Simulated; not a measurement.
# What PBE and CCSDT(Q) cost for BGeCl

BGeCl has 3 atoms, and is taken here as neutral and with spin multiplicity 3, which need not be its ground state. A run at the CCSDT(Q)/cc-pVDZ level (59 basis functions) needed 64 s, on 1 thread of an Arm Neoverse V1. Every run below took under five minutes.

Neighbour distances: Ge–Cl 2.26 Å, B–Ge 2.26 Å, B–Cl 2.09 Å. Single points, computed with an electronic-structure code. Each run used 1 thread of an Arm Neoverse V1.

| Method | Basis | Energy (hartree) | Correlation energy (hartree) | Dipole (D) | Wall time | Notes |
| --- | --- | --- | --- | --- | --- | --- |
| PBE | cc-pVDZ (59 functions) | −2561.37478 | – | – | 4.0 s | unrestricted |
| revPBE | cc-pVDZ (59 functions) | −2561.66963 | – | – | 3.6 s | unrestricted |
| r²SCAN | cc-pVDZ (59 functions) | −2561.85499 | – | 0.94 | 11 s | unrestricted; also forces |
| HF | cc-pVDZ (59 functions) | −2559.42017 | – | – | 2.2 s | unrestricted |
| B3LYP | cc-pVDZ (59 functions) | −2561.97120 | – | – | 3.5 s | unrestricted |
| PBE0 | cc-pVDZ (59 functions) | −2561.46251 | – | 1.03 | 4.9 s | unrestricted; also forces |
| r²SCANh | cc-pVDZ (59 functions) | −2561.84404 | – | – | 8.0 s | unrestricted |
| B2PLYP | cc-pVDZ (59 functions) | −2561.31417 | – | – | 6.0 s | 20 frozen orbitals; unrestricted |
| MP2 | cc-pVDZ (59 functions) | −2559.67505 | −0.26394 | – | 8.0 s | 20 frozen orbitals; restricted open-shell |
| RPA@PBE | cc-pVDZ (59 functions) | −2559.85053 | −0.47193 | – | 5.5 s | 20 frozen orbitals; unrestricted |
| CCSD | cc-pVDZ (59 functions) | −2559.73068 | −0.31051 | – | 9.0 s | 15 frozen orbitals; unrestricted |
| CCSD(T) | cc-pVDZ (59 functions) | −2559.72568 | −0.30551 | – | 15 s | 20 frozen orbitals; unrestricted; also forces |
| CCSDT | STO-3G (32 functions) | −2530.63035 | −0.08808 | – | 4.5 s | 20 frozen orbitals; unrestricted |
| CCSDT(Q) | cc-pVDZ (59 functions) | −2559.72895 | −0.30878 | – | 64 s | 20 frozen orbitals; unrestricted |

No ratio to PBE/cc-pVDZ is drawn for the higher levels, because of different settings or searches for a lower state. CCSDT(Q)/cc-pVDZ lies 3.27 millihartree below CCSD(T)/cc-pVDZ. The T1 diagnostic reaches 0.057, so coupled cluster is less dependable here than usual.

The CCSDT(Q)/cc-pVDZ run was launched with `dft run in.yaml --threads 1 --pin off --events-out ev --progress --plain --max-ram 2393MiB`.

Times are wall-clock times, each measured once on a host shared with other jobs, which makes it rough. The times of the program are those of a development build of December 2026. Unless noted, its times include a search for a lower state from other starts. Results belong to these settings; their convergence is not shown here.
